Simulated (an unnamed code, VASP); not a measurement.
# What PBE cost for LiBeTe

The system is a crystal of composition LiBeTe.

Cell: 6 atoms, space group P4/nmm, edges of 4.146, 4.146 and 6.877 Å, angles of 90°, 19.70 Å³ per atom. Single points with forces and stress, run with VASP 6.6.1. Settings: plane waves to 520 eV with PAW (Be, Li_sv, Te); no spin polarisation. Each run used 1 MPI rank on an AMD EPYC 9R45 (Zen 5).

| Method | k mesh | Gap (eV) | Largest force (eV/Å) | Wall time |
| --- | --- | --- | --- | --- |
| LDA | 4×4×3 shifted | none | 0.098 | 8.4 s |
| PBE | 4×4×3 | none | 0.135 | 18 s |

No cost ratio is given, since the runs differ in settings.

Another cell: 6 atoms, space group P4/nmm, edges of 4.096, 4.096 and 6.795 Å, angles of 90°, 19.00 Å³ per atom. Single point with forces, stress, bands on a path, DOS, Bader charges, populations and fields on a grid, run with the unnamed code. Settings: plane waves to 500 eV with PAW; an 8×8×5 k mesh; no spin polarisation; started from an earlier run. Result: no gap, pressure 0.3 GPa, largest force 0.386 eV/Å.

The r²SCAN run was launched with `dft run input.yaml --threads 1 --pin off --max-ram 2560MiB --backend cpu --events-out ev --progress --plain --runs-dir out`.

Each time is the wall time of a single run on a host shared with other jobs, which makes it rough. The results hold for the settings shown, and need not be converged.
